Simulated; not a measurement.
CH3F3OSn at 3 levels of theory: results, times and hardware

CH3F3OSn (SMILES [OH2+][Sn-]([F])[CH](F)F) has 9 atoms, and is taken here as neutral and with spin multiplicity 1. A run at the CCSD(T)/def2-SVP level (111 basis functions) finished in 25 s, on 2 threads of an Arm Neoverse V2. Every run below took under a minute.

Neighbour distances include: Sn–F 2.01 Å, Sn–O 2.34 Å, Sn–C 2.29 Å, C–F 1.36 to 1.39 Å. Single points, computed with an electronic-structure code. Settings: core potential. Each one ran with 2 threads of an Arm Neoverse V2.

Method   Basis                       Energy (hartree)  Correlation energy (hartree)  Wall time  Notes
MP2      def2-TZVPP (247 functions)  −627.84695        −1.48676                      7.2 s      9 frozen orbitals
CCSD(T)  def2-SVP (111 functions)    −626.86994        −1.03864                      25 s       9 frozen orbitals

No cost ratio is given, since the runs differ in settings.

Another geometry was used too. Neighbour distances include: Sn–F 2.07 Å, Sn–O 2.46 Å, Sn–C 2.39 Å, C–F 1.38 to 1.39 Å. Single point, run with an electronic-structure code. Settings: def2-SVP (111 functions); no search from other starts; core potential. r²SCAN-D4 took 1.7 s on 2 threads of an Arm Neoverse V2. Result: energy −628.56141 hartree.

The CCSD(T)/def2-SVP run was launched with:
    dft run input.yaml --threads 2 --pin off --max-ram 4350MiB --events-out events.jsonl --progress --plain --runs-dir runs

Each time is the wall time of a single run on a host shared with other jobs, which makes it rough. The program was a development build of December 2026, and later builds may differ in speed. Unless noted, its times include a search for a lower state from other starts. The results hold for the settings shown, and need not be converged.
